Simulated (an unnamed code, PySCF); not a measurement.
# C4H10O at 13 levels of theory: results, times and hardware

C4H10O (SMILES CCOCC) has 15 atoms, and is taken here as neutral and with spin multiplicity 1. A run at the CCSD(T)/def2-TZVPP level (295 basis functions) needed 2.9 min in the unnamed code, on 4 threads of an Intel Xeon 6975P-C (Granite Rapids).

Neighbour distances: C–O 1.41 Å, C–C 1.51 to 1.52 Å, C–H 1.09 to 1.10 Å. Single points, run with the unnamed code. Each run used 4 threads of an Intel Xeon 6975P-C (Granite Rapids).

| Method | Basis | Energy (hartree) | Correlation energy (hartree) | HOMO–LUMO gap (eV) | Dipole (D) | Wall time | Notes |
| --- | --- | --- | --- | --- | --- | --- | --- |
| BLYP-D4 | def2-TZVPP (295 functions) | −233.65774 | – | 6.18 | – | 1.4 s |  |
| revPBE-D4 | def2-TZVPP (295 functions) | −233.70370 | – | 6.29 | – | 1.3 s |  |
| B97M-V | def2-TZVPP (295 functions) | −233.72980 | – | 6.92 | – | 4.4 s |  |
| r²SCAN-D4 | def2-TZVPP (295 functions) | −233.61128 | – | 7.34 | 1.11 | 2.6 s | also forces |
| HSE06-D4 | def2-TZVPP (295 functions) | −233.46385 | – | 7.86 | – | 1.9 s |  |
| LC-ωPBE | def2-TZVPP (295 functions) | −233.61344 | – | 13.45 | – | 1.6 s |  |
| PBE0-D4 | def2-TZVPP (295 functions) | −233.47811 | – | 8.64 | – | 1.8 s |  |
| B2PLYP | def2-TZVPP (295 functions) | −233.54429 | – | – | – | 3.4 s | 5 frozen orbitals |
| MP2 | def2-QZVPP (585 functions) | −233.25565 | −1.00697 | – | – | 19 s | 5 frozen orbitals |
| RPA@PBE | def2-TZVPP (295 functions) | −233.75315 | −1.56711 | – | – | 3.7 s | 5 frozen orbitals |
| CCSD(T) | def2-TZVPP (295 functions) | −233.26939 | −1.03195 | – | – | 2.9 min | 5 frozen orbitals |

On like hardware and at like settings, B2PLYP/def2-TZVPP took about 2.5 times as long as BLYP-D4/def2-TZVPP, RPA@PBE/def2-TZVPP about 2.7 times and CCSD(T)/def2-TZVPP about 130 times. No ratio to BLYP-D4/def2-TZVPP is drawn for r²SCAN-D4/def2-TZVPP or MP2/def2-QZVPP, since the runs differ in settings.

Another geometry was used too. Neighbour distances: C–O 1.40 Å, C–C 1.51 Å, C–H 1.10 to 1.11 Å. NMR calculations, computed with PySCF 2.14.0 (with in-house routines). Settings: pcSseg-1 (135 functions); density fitting. Each one ran with 1 thread of an Intel Xeon Platinum 8375C (Ice Lake).

| Method | Mean C shielding (ppm) | Mean H shielding (ppm) | HOMO–LUMO gap (eV) |
| --- | --- | --- | --- |
| PBE | 135.4 | 29.09 | 6.42 |
| B3LYP | 135.0 | 29.32 | 8.28 |

The CCSD(T)/def2-TZVPP run was launched with `dft run in.yaml --threads 4 --pin off --events-out ev --progress --plain --max-ram 10444MiB`.

Times are wall-clock times, each measured once on a host shared with other jobs, which makes it rough. The unnamed code was a development build of December 2026, and later builds may differ in speed. Unless noted, its times include a search for a lower state from other starts. Results belong to these settings; their convergence is not shown here.
